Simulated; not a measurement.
# Mo5Se10: results and run times by method

Mo5Se10 has 15 atoms, and is taken here with a charge of −1 and with spin multiplicity 2. A run at the PBE0-D4/def2-SVP level (475 basis functions) needed 26 s, on one NVIDIA H100 GPU and 2 threads of an AMD EPYC 7R13 (Zen 3), building on an earlier run. Every run below took under a minute.

Neighbour distances: Mo–Mo 2.29 to 3.02 Å, Mo–Se 2.29 to 2.82 Å, Se–Se 2.37 Å. Single points, computed with an electronic-structure code. Settings: unrestricted; no search from other starts. Each one ran with one NVIDIA H100 GPU and 2 threads of an AMD EPYC 7R13 (Zen 3).

| Method | Basis | Energy (hartree) | Wall time | Notes |
| --- | --- | --- | --- | --- |
| PBE-D4 | def2-SVP (475 functions) | −24351.17395 | 10 s | density fitting; core potential; started from an earlier run; also forces |
| revPBE-D4 | def2-SVP (475 functions) | −24352.93258 | 7.0 s | density fitting; core potential; started from an earlier run |
| r²SCAN-D4 | def2-SVP (475 functions) | −24354.66420 | 10 s | density fitting; core potential; started from an earlier run |
| HF | STO-3G (315 functions) | −43416.38809 | 37 s |  |
| PBE0-D4 | def2-SVP (475 functions) | −24351.60571 | 26 s | density fitting; core potential; started from an earlier run |

No ratio to PBE-D4/def2-SVP is drawn for r²SCAN-D4/def2-SVP or PBE0-D4/def2-SVP, since the runs differ in settings. ⟨S²⟩ of the unrestricted determinant reaches 7.90, against 0.75 for a pure spin state.

The PBE0-D4/def2-SVP run was launched with `dft run in.yaml --threads 2 --pin off --events-out ev --progress --plain --max-ram 22528MiB --backend cuda --devices 0, --max-vram 18GiB`.

Each time is the wall time of a single run on a host shared with other jobs, which makes it rough. Other jobs may have used the GPU too. The program was a development build of December 2026, and later builds may differ in speed. Results belong to these settings; their convergence is not shown here.
